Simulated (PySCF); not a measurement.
# The cost of calculations on C4H12AlClSe

C4H12AlClSe has 19 atoms, and is taken here as neutral and with spin multiplicity 1. An NMR calculation at the PBE0/pcSseg-1 level (217 basis functions) finished in 55 s in PySCF, on 1 thread of an Arm Neoverse V1. Every run below took under a minute.

Neighbour distances include: Al–Se 2.77 Å, C–Se 1.94 to 1.95 Å, Al–Cl 2.06 Å, Al–C 2.00 Å. NMR calculation with field gradients, run with PySCF 2.14.0 (with in-house routines). Settings: pcSseg-1 (217 functions); density fitting. PBE0 took 55 s on 1 thread of an Arm Neoverse V1. Result: mean C shielding 181.5 ppm, mean H shielding 30.84 ppm, HOMO–LUMO gap 7.16 eV.

The geometry is the same as above. TDDFT calculation with polarisability, computed with PySCF 2.14.0 (with in-house routines). Settings: cc-pVDZ (179 functions); density fitting. KT2 (3 singlets and 2 triplets; Tamm–Dancoff) took 54 s on 1 thread of an Arm Neoverse V1. Result: lowest singlet excitation 5.01 eV, HOMO–LUMO gap 4.98 eV.

Times are wall-clock times, each measured once on a host shared with other jobs, which makes it rough. The results hold for the settings shown, and need not be converged.
